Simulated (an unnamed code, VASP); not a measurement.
# How long does r²SCAN take for ZrMn6Sn6?

The system is a crystal of composition ZrMn6Sn6. A run at the r²SCAN level (13 atoms, 7×7×4 k mesh) took 1.8 h in VASP, with 1 MPI rank on an AMD EPYC (Zen 5).

Starting cell: 13 atoms, space group P6/mmm, edges of 5.401, 5.401 and 9.006 Å, angles of 90°, 90° and 120°, 17.50 Å³ per atom. Relaxation of cell and atoms, run with the unnamed code. Further output: populations. Settings: plane waves to 420 eV with PAW; a 6×6×4 k mesh; spin-polarised; PBE. Result: relaxed volume 17.45 Å³/atom, no gap, net moment 13.21 μB.

Another cell: 13 atoms, space group P6/mmm, edges of 5.580, 5.580 and 8.795 Å, angles of 90°, 90° and 60°, 18.24 Å³ per atom. Single point with forces, stress and fields on a grid, run with VASP 6.6.1. Settings: plane waves to 550 eV with PAW (Mn_pv, Sn_d, Zr_sv); a 7×7×4 k mesh; no spin polarisation. r²SCAN took 1.8 h with 1 MPI rank on an AMD EPYC (Zen 5). Result: no gap, pressure −13.4 GPa, largest force 0.476 eV/Å.

The time of r²SCAN includes a first step with PBE, which took 26 min.

Each step of the r²SCAN run was launched with `mpirun -np 1 vasp_std > vasp.out`.

Each time is the wall time of a single run on a shared host, where other jobs can slow it. The unnamed code was a development build of December 2026. Results belong to these settings; their convergence is not shown here.
